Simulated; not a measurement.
# The cost of calculations on MgInH3

MgInH3 has 5 atoms, and is taken here as neutral and with spin multiplicity 1. A run at the CCSD(T)/def2-TZVPP level (124 basis functions) took 11 s, on 2 threads of an Intel Xeon 6975P-C (Granite Rapids).

Neighbour distances: Mg–In 3.06 Å, In–H 1.73 Å. Single points, run with an electronic-structure code. Settings: def2-TZVPP (124 functions); core potential. Each run used 2 threads of an Intel Xeon 6975P-C (Granite Rapids).

| Method | Energy (hartree) | Correlation energy (hartree) | HOMO–LUMO gap (eV) | Wall time | Notes |
| --- | --- | --- | --- | --- | --- |
| PBE-D4 | −391.84142 | – | – | 1.2 s |  |
| r²SCAN-D4 | −392.00521 | – | – | 2.2 s |  |
| B3LYP-D4 | −392.07119 | – | – | 1.1 s |  |
| PBE0-D4 | −391.86059 | – | 3.95 | 1.3 s |  |
| ωB97M-V | −391.89335 | – | – | 4.6 s |  |
| CCSD(T) | −391.05623 | −0.53997 | – | 11 s | 5 frozen orbitals |

At the same numerical settings on the same kind of machine, r²SCAN-D4 took about 1.8 times as long as PBE-D4, ωB97M-V about 3.8 times and CCSD(T) about 9.1 times.

The CCSD(T) run was launched with `dft run in.yaml --threads 2 --pin off --events-out ev --progress --plain --max-ram 4352MiB`.

Times are wall-clock times, each measured once on a host shared with other jobs, which makes it rough. The program was a development build of December 2026, and later builds may differ in speed. Unless noted, its times include a search for a lower state from other starts. Results belong to these settings; their convergence is not shown here.
